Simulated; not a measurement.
# VCrC: results and run times by method

The system is a crystal of composition VCrC. A run at the r²SCAN level (12 atoms, 8×8×8 k mesh) needed 6.1 min, on 4 threads of an Intel Xeon at 2.5 GHz (Skylake/Cascade Lake). Every run below took under ten minutes.

Cell: 12 atoms, space group P2_12_12, edges of 4.425, 4.938 and 5.663 Å, angles of 90°, 10.31 Å³ per atom. Single points with forces and stress, computed with an electronic-structure code. Settings: no spin polarisation. Hardware for each run: 4 threads of an Intel Xeon at 2.5 GHz (Skylake/Cascade Lake).
- PBE (plane waves to 420 eV with PAW; 6×4×4 mesh): 20 s; no gap, pressure 0.1 GPa, largest force 0.019 eV/Å
- r²SCAN (plane waves to 500 eV with PAW; 8×8×8 mesh; also bands on a path, DOS, populations and fields on a grid): 6.1 min; no gap, pressure −3.8 GPa, largest force 0.113 eV/Å

No ratio is drawn from the two times, since the runs differ in settings.

The r²SCAN run was launched with `dft run input.yaml --threads 4 --pin off --max-ram 8192MiB --backend cpu --events-out ev --progress --plain --runs-dir out`.

Each time is the wall time of a single run on a shared host, where other jobs can slow it. The times of the program are those of a development build of December 2026. The results hold for the settings shown, and need not be converged.
